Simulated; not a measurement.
# The cost of calculations on MoCl

MoCl has 2 atoms, and is taken here as neutral and with spin multiplicity 4, which need not be its ground state. A run at the B2PLYP/def2-QZVPP level (151 basis functions) finished in 23 s, on one NVIDIA H100 GPU and 2 threads of an AMD EPYC 7R13 (Zen 3). Every run below took under five minutes.

Neighbour distances: Mo–Cl 2.28 Å. Single points, computed with an electronic-structure code. Settings: core potential.

| Method | Basis | Energy (hartree) | Correlation energy (hartree) | Wall time | Hardware | Notes |
| --- | --- | --- | --- | --- | --- | --- |
| BLYP | def2-QZVPP (151 functions) | −528.34810 | – | 44 s | 1 × NVIDIA H100 + 2 threads, AMD EPYC 7R13 (Zen 3) | unrestricted |
| PBE | def2-QZVPP (151 functions) | −528.20594 | – | 71 s | 1 × NVIDIA H100 + 2 threads, AMD EPYC 7R13 (Zen 3) | unrestricted |
| B97M-V | def2-QZVPP (151 functions) | −528.25215 | – | 55 s | 1 × NVIDIA H100 + 2 threads, AMD EPYC 7R13 (Zen 3) | unrestricted |
| r²SCAN | def2-QZVPP (151 functions) | −528.38241 | – | 23 s | 1 × NVIDIA H100 + 2 threads, AMD EPYC 7R13 (Zen 3) | unrestricted |
| HF | def2-QZVPP (151 functions) | −527.08353 | – | 60 s | 1 thread, AMD EPYC 7R13 (Zen 3) | unrestricted |
| B3LYP | def2-QZVPP (151 functions) | −528.41197 | – | 14 s | 1 × NVIDIA H100 + 2 threads, AMD EPYC 7R13 (Zen 3) | unrestricted |
| PBE0 | def2-QZVPP (151 functions) | −528.21243 | – | 17 s | 1 × NVIDIA H100 + 2 threads, AMD EPYC 7R13 (Zen 3) | unrestricted |
| ωB97M-V | def2-QZVPP (151 functions) | −528.25590 | – | 40 s | 1 × NVIDIA H100 + 2 threads, AMD EPYC 7R13 (Zen 3) | unrestricted |
| B2PLYP | def2-QZVPP (151 functions) | −528.07110 | – | 23 s | 1 × NVIDIA H100 + 2 threads, AMD EPYC 7R13 (Zen 3) | 9 frozen orbitals; unrestricted |
| MP2 | def2-SVP (49 functions) | −528.31936 | −0.21950 | 6.0 s | 1 thread, Arm Neoverse V1 | 9 frozen orbitals; restricted open-shell; scalar-relativistic |
| RPA@PBE | def2-SVP (49 functions) | −527.23542 | −0.38514 | 24 s | 1 thread, Arm Neoverse V1 | 9 frozen orbitals; unrestricted |
| CCSDT(Q) | def2-SVP (49 functions) | −527.11507 | −0.26367 | 3.7 min | 1 thread, Arm Neoverse V1 | 9 frozen orbitals; restricted open-shell |

No ratio to PBE/def2-QZVPP is drawn for the higher levels, because of different hardware or settings or searches for a lower state. ⟨S²⟩ of the unrestricted determinant reaches 4.76, against 3.75 for a pure spin state. The T1 diagnostic reaches 0.092, so coupled cluster is less dependable here than usual. A busy host probably lengthened the runs of B3LYP/def2-QZVPP, PBE0/def2-QZVPP and B2PLYP/def2-QZVPP.

The B2PLYP/def2-QZVPP run was launched with `dft run in.yaml --threads 2 --pin off --events-out ev --progress --plain --max-ram 24576MiB --backend cuda --devices 0, --max-vram 18GiB`.

Times are wall-clock times, each measured once on a host shared with other jobs, which makes it rough. Other jobs may have used the GPU too. The program was a development build of December 2026, and later builds may differ in speed. Unless noted, its times include a search for a lower state from other starts. Results belong to these settings; their convergence is not shown here.
